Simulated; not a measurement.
# Timings for Sr5Ti5O13: PBEsol and r²SCAN

The system is a periodic cell of composition Sr5Ti5O13. A run at the r²SCAN level (23 atoms, 4×4×2 k mesh) needed 3.6 min, on 4 threads of an Intel Xeon at 2.5 GHz (Skylake/Cascade Lake). Every run below took under five minutes.

Cell: 23 atoms, space group P-1, edges of 5.601, 6.850 and 8.821 Å, angles of 75.1°, 71.6° and 89.9°, 13.44 Å³ per atom. Single points with forces, stress and populations, computed with an electronic-structure code. Settings: spin-polarised.

| Method | Basis | k mesh | Gap (eV) | Pressure (GPa) | Largest force (eV/Å) | Net moment (μB) | Wall time | Hardware |
| --- | --- | --- | --- | --- | --- | --- | --- | --- |
| PBEsol | PAW, 420 eV | 8×6×6 | none | −6.0 | 0.216 | 3.71 | 4.3 min | 4 threads, Intel Xeon 6975P-C (Granite Rapids) |
| r²SCAN | PAW, 500 eV | 4×4×2 | none | −3.8 | 0.113 | 3.99 | 3.6 min | 4 threads, Intel Xeon at 2.5 GHz (Skylake/Cascade Lake) |

No cost ratio is given, since the runs differ in hardware and settings.

The r²SCAN run was launched with `dft run input.yaml --threads 4 --pin off --max-ram 10240MiB --backend cpu --events-out ev --progress --plain --runs-dir out`.

Each time is the wall time of a single run on a host shared with other jobs, which makes it rough. The program was a development build of December 2026, and later builds may differ in speed. With spin, its times can include a search for a lower state. Some runs may not have reached the lowest state. Results belong to these settings; their convergence is not shown here.
